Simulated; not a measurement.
# The cost of calculations on SnNH4OF

SnNH4OF (SMILES [F][SnH-2].[NH2+]=[OH+]) has 8 atoms, and is taken here as neutral and with spin multiplicity 1. A run at the r²SCAN-D4/def2-SVP level (88 basis functions) took 1.4 s, on 1 thread of an Intel Xeon 6975P-C (Granite Rapids). Every run below took under ten seconds.

Neighbour distances include: Sn–F 2.08 Å, N–O 1.44 Å, Sn–H 1.96 Å, O–H 0.97 Å. No bond of normal length joins SnHF and NH3O, which come within 2.27 Å. Single points, run with an electronic-structure code. Hardware for each run: 1 thread of an Intel Xeon 6975P-C (Granite Rapids).

| Method | Basis | Energy (hartree) | HOMO–LUMO gap (eV) | Wall time | Notes |
| --- | --- | --- | --- | --- | --- |
| r²SCAN-D4 | def2-SVP (88 functions) | −446.26583 | 3.35 | 1.4 s | no search from other starts; core potential |
| HF | STO-3G (46 functions) | −6191.11299 | – | 0.46 s |  |

No cost ratio is given, since the runs differ in settings.

The r²SCAN-D4/def2-SVP run was launched with `dft run input.yaml --threads 1 --pin off --max-ram 2610MiB --events-out events.jsonl --progress --plain --runs-dir runs`.

Each time is the wall time of a single run on a host shared with other jobs, which makes it rough. The program was a development build of December 2026, and later builds may differ in speed. Unless noted, its times include a search for a lower state from other starts. The results hold for the settings shown, and need not be converged.
